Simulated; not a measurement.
# How long does r²SCAN take for Y?

The system is a crystal of composition Y. A run at the r²SCAN level (1 atom, 20×20×20 k mesh) finished in 3.2 min, on 1 thread of an Intel Xeon at 2.5 GHz (Skylake/Cascade Lake).

Cell: 1 atom, space group Fm-3m, edges of 3.580, 3.580 and 3.579 Å, angles of 60°, 32.44 Å³ per atom. Single points with forces, stress, bands on a path, DOS, Bader charges and populations, run with an electronic-structure code. Settings: a 20×20×20 k mesh; no spin polarisation. Hardware for each run: 1 thread of an Intel Xeon at 2.5 GHz (Skylake/Cascade Lake).

| Method | Basis | Gap (eV) | Pressure (GPa) | Wall time | Notes |
| --- | --- | --- | --- | --- | --- |
| PBE | PAW, 420 eV | none | 0.0 | 1.7 min |  |
| r²SCAN | PAW, 500 eV | none | 0.9 | 3.2 min | also fields on a grid |

No cost ratio is given, since the runs differ in settings.

The r²SCAN run was launched with `dft run input.yaml --threads 1 --pin off --max-ram 2560MiB --backend cpu --events-out ev --progress --plain --runs-dir out`.

Each time is the wall time of a single run on a shared host, where other jobs can slow it. The program was a development build of December 2026, and later builds may differ in speed. The results hold for the settings shown, and need not be converged.
